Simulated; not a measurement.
# Timings for Na2S: PBEsol and r²SCAN

The system is a crystal of composition Na2S. A relaxation of cell and atoms at the r²SCAN+rVV10 level (9 atoms, 6×4×4 k mesh) needed 1.8 min, on 2 threads of an AMD EPYC 7R13 (Zen 3).

Starting cell: 9 atoms, space group P-62m, edges of 4.185, 7.194 and 7.194 Å, angles of 60°, 90° and 90°, 20.84 Å³ per atom. Relaxation of cell and atoms, run with an electronic-structure code. Further output: fields on a grid. Settings: plane waves to 500 eV with PAW; a 6×4×4 k mesh; no spin polarisation. r²SCAN+rVV10 took 1.8 min on 2 threads of an AMD EPYC 7R13 (Zen 3). Result: relaxed volume 20.66 Å³/atom, gap 2.65 eV.

Starting cell: 9 atoms, edges of 4.413, 7.336 and 7.336 Å, angles of 60.1°, 90° and 90°, 22.87 Å³ per atom. Relaxation of cell and atoms, run with an electronic-structure code. Settings: plane waves to 420 eV with PAW; a 6×4×4 k mesh; no spin polarisation. PBEsol took 54 s on 2 threads of an AMD EPYC 7R13 (Zen 3). Result: relaxed volume 20.84 Å³/atom, gap 1.93 eV.

The r²SCAN+rVV10 run was launched with `dft run input.yaml --threads 2 --pin off --max-ram 29491MiB --backend cpu --events-out ev --progress --plain --runs-dir out`.

Times are wall-clock times, each measured once on a shared host, where other jobs can slow it. The times of the program are those of a development build of December 2026. Gaps are read on the k mesh, which can miss the band edges. The results hold for the settings shown, and need not be converged.
